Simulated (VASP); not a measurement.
# What LDA and r²SCAN cost for K4CO4

The system is a crystal of composition K4CO4. A run at the r²SCAN level (9 atoms, 3×3×3 k mesh) took 4.7 min in VASP, with 1 MPI rank on an Intel Xeon Platinum 8375C (Ice Lake). Every run below took under five minutes.

Cell: 9 atoms, space group R3m, edges of 5.472 Å, angles of 84.6°, 17.98 Å³ per atom. Single points with forces and stress, run with VASP 6.6.1. Settings: a 3×3×3 k mesh; no spin polarisation. Each one ran with 1 MPI rank on an Intel Xeon Platinum 8375C (Ice Lake).

| Method | Basis | Gap (eV) | Pressure (GPa) | Largest force (eV/Å) | Wall time | Notes |
| --- | --- | --- | --- | --- | --- | --- |
| LDA | PAW (C, K_sv, O), 600 eV | 1.75 | −5.0 | 0.605 | 42 s |  |
| r²SCAN | PAW (C, K_sv, O), 520 eV | 2.49 | −1.9 | 0.228 | 4.7 min | also populations |

No cost ratio is given, since the runs differ in settings. The time of r²SCAN includes a first step with PBE, which took 50 s.

Each step of the r²SCAN run was launched with `mpirun -np 1 vasp_std > vasp.out`.

Each time is the wall time of a single run on a host shared with other jobs, which makes it rough. Gaps are read on the k mesh, which can miss the band edges. Results belong to these settings; their convergence is not shown here.
